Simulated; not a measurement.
# Timings for CH2Mg: PBE, CCSD(T) and more

CH2Mg has 4 atoms, and is taken here with a charge of +1 and with spin multiplicity 4, which need not be its ground state. A run at the CCSD(T)/def2-QZVPP level (180 basis functions) took 14 s, on 4 threads of an Arm Neoverse V1.

Neighbour distances: Mg–C 2.01 Å, Mg–H 1.70 Å, C–H 1.09 Å. Single points, run with an electronic-structure code.

| Method | Basis | Energy (hartree) | Correlation energy (hartree) | Wall time | Hardware | Notes |
| --- | --- | --- | --- | --- | --- | --- |
| PBE | 6-31G (26 functions) | −238.65208 | – | 3.4 s | 1 thread, Intel Xeon at 2.5 GHz | unrestricted |
| r²SCAN | 6-31G (26 functions) | −238.78809 | – | 6.0 s | 1 thread, Intel Xeon at 2.5 GHz | unrestricted; also forces |
| HF | 6-31G (26 functions) | −238.15604 | – | 1.1 s | 1 thread, Intel Xeon at 2.5 GHz | unrestricted |
| B3LYP | 6-31G (26 functions) | −238.85495 | – | 2.4 s | 1 thread, Intel Xeon at 2.5 GHz | unrestricted |
| CAM-B3LYP | 6-31G (26 functions) | −238.79924 | – | 2.8 s | 1 thread, Intel Xeon at 2.5 GHz | unrestricted |
| HSE06 | 6-31G (26 functions) | −238.66625 | – | 2.2 s | 1 thread, Intel Xeon at 2.5 GHz | unrestricted |
| B2PLYP | 6-31G (26 functions) | −238.65470 | – | 3.8 s | 1 thread, Intel Xeon at 2.5 GHz | 6 frozen orbitals; unrestricted |
| RPA@PBE | 6-31G (26 functions) | −238.29875 | −0.16715 | 4.2 s | 1 thread, Intel Xeon at 2.5 GHz | 6 frozen orbitals; unrestricted |
| CCSD(T) | 6-31G (26 functions) | −238.23508 | −0.07904 | 4.9 s | 1 thread, Intel Xeon at 2.5 GHz | 6 frozen orbitals; unrestricted; also forces |
| CCSD(T) | def2-QZVPP (180 functions) | −238.37432 | −0.15879 | 14 s | 4 threads, Arm Neoverse V1 | 6 frozen orbitals; unrestricted |
| CCSDT(Q) | 6-31G (26 functions) | −238.23596 | −0.07991 | 9.5 s | 1 thread, Intel Xeon at 2.5 GHz | 6 frozen orbitals; unrestricted |
| CCSDTQ | 6-31G (26 functions) | −238.23592 | −0.07988 | 69 s | 1 thread, Intel Xeon at 2.5 GHz | 6 frozen orbitals; unrestricted |
| full CI | 6-31G (26 functions) | −238.23585 | – | 23 s | 1 thread, Intel Xeon at 2.5 GHz | 6 frozen orbitals; restricted open-shell |

No ratio to PBE/6-31G is drawn for the higher levels, because of different hardware or settings or searches for a lower state. CCSDTQ/6-31G lies 0.84 millihartree below CCSD(T)/6-31G.

The CCSD(T)/def2-QZVPP run was launched with `dft run in.yaml --threads 4 --pin off --events-out ev --progress --plain --max-ram 9574MiB`.

Each time is the wall time of a single run on a shared host, where other jobs can slow it. The times of the program are those of a development build of December 2026. Unless noted, its times include a search for a lower state from other starts. Results belong to these settings; their convergence is not shown here.
